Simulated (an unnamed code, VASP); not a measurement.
# How long does r²SCAN take for RbMnF4?

The system is a periodic cell of composition RbMnF4. A run at the r²SCAN+U level (24 atoms, 4×3×3 k mesh) took 23 min in VASP, on one NVIDIA H100 GPU and 4 MPI ranks on an AMD EPYC 7R13 (Zen 3).

Starting cell: 24 atoms, space group P2_1/c, edges of 6.016, 7.756 and 7.802 Å, angles of 90°, 90.8° and 90°, 15.17 Å³ per atom. Relaxation of cell and atoms, computed with the unnamed code. Further output: populations. Settings: plane waves to 420 eV with PAW; a 4×2×2 k mesh; spin-polarised; PBE. Result: relaxed volume 16.29 Å³/atom, gap 1.50 eV, net moment 16.00 μB.

Another cell: 24 atoms, space group P2_1/c, edges of 6.050, 7.777 and 7.822 Å, angles of 90°, 90.8° and 90°, 15.33 Å³ per atom. Single point with forces and stress, computed with VASP 6.6.1. Settings: plane waves to 660 eV with PAW (F, Mn_pv, Rb_sv); a 4×3×3 k mesh; no spin polarisation. r²SCAN+U (U = 2.7 eV on Mn) took 23 min on one NVIDIA H100 GPU and 4 MPI ranks on an AMD EPYC 7R13 (Zen 3). Result: no gap, pressure −1.9 GPa, largest force 2.006 eV/Å.

The forces show that the atoms are well away from equilibrium. The time of r²SCAN+U includes a first step with PBE, which took 15 min. A busy host probably lengthened the run of r²SCAN+U.

Each step of the r²SCAN+U run was launched with `mpirun -np 4 vasp_std > vasp.out`.

Times are wall-clock times, each measured once on a host shared with other jobs, which makes it rough. Other jobs may have used the GPU too. The unnamed code was a development build of December 2026. Gaps are read on the k mesh, which can miss the band edges. Results belong to these settings; their convergence is not shown here.
